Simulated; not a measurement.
# AgZnSiH3S at 2 levels of theory: results, times and hardware

AgZnSiH3S has 7 atoms, and is taken here as neutral and with spin multiplicity 1. A run at the r²SCAN-D4/def2-SVP level (113 basis functions) finished in 3.3 s, on 2 threads of an Arm Neoverse V1. Every run below took under ten seconds.

Neighbour distances include: Ag–S 2.45 Å, Ag–Si 2.88 Å, Zn–Si 2.48 Å, Si–S 2.03 Å. Single points, run with an electronic-structure code. Each run used 2 threads of an Arm Neoverse V1.
- r²SCAN-D4 (def2-SVP, 113 functions; no search from other starts; core potential): 3.3 s; energy −2615.34576 hartree
- HF (STO-3G, 66 functions): 5.4 s; energy −7584.28765 hartree

No ratio is drawn from the two times, since the runs differ in settings.

The r²SCAN-D4/def2-SVP run was launched with `dft run input.yaml --threads 2 --pin off --max-ram 4350MiB --events-out events.jsonl --progress --plain --runs-dir runs`.

Times are wall-clock times, each measured once on a host shared with other jobs, which makes it rough. The program was a development build of December 2026, and later builds may differ in speed. Unless noted, its times include a search for a lower state from other starts. Results belong to these settings; their convergence is not shown here.
